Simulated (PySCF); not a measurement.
# What B3LYP and PBE0 cost for C4H9NO2

C4H9NO2 (SMILES CCOCC(N)=O) has 16 atoms, and is taken here as neutral and with spin multiplicity 1. A TDDFT calculation at the PBE0/6-311+G(2d,p) level (243 basis functions) finished in 43 s in PySCF, on 1 thread of an Arm Neoverse V1. Every run below took under a minute.

Neighbour distances include: C–O 1.21 to 1.41 Å, C–N 1.34 Å, C–C 1.52 to 1.53 Å, N–H 1.01 Å. TDDFT calculations with polarisability, computed with PySCF 2.14.0 (with in-house routines). Settings: density fitting. Hardware for each run: 1 thread of an Arm Neoverse V1.

| Method | Basis | Lowest singlet excitation (eV) | HOMO–LUMO gap (eV) | Wall time | Notes |
| --- | --- | --- | --- | --- | --- |
| B3LYP | 6-31G-J (120 functions) | 5.80 | 7.66 | 9.9 s | 1 singlet |
| PBE0 | 6-311+G(2d,p) (243 functions) | 5.88 | 7.55 | 43 s | 6 singlets and 5 triplets |

No cost ratio is given, since the runs differ in settings.

Each time is the wall time of a single run on a shared host, where other jobs can slow it. Results belong to these settings; their convergence is not shown here.
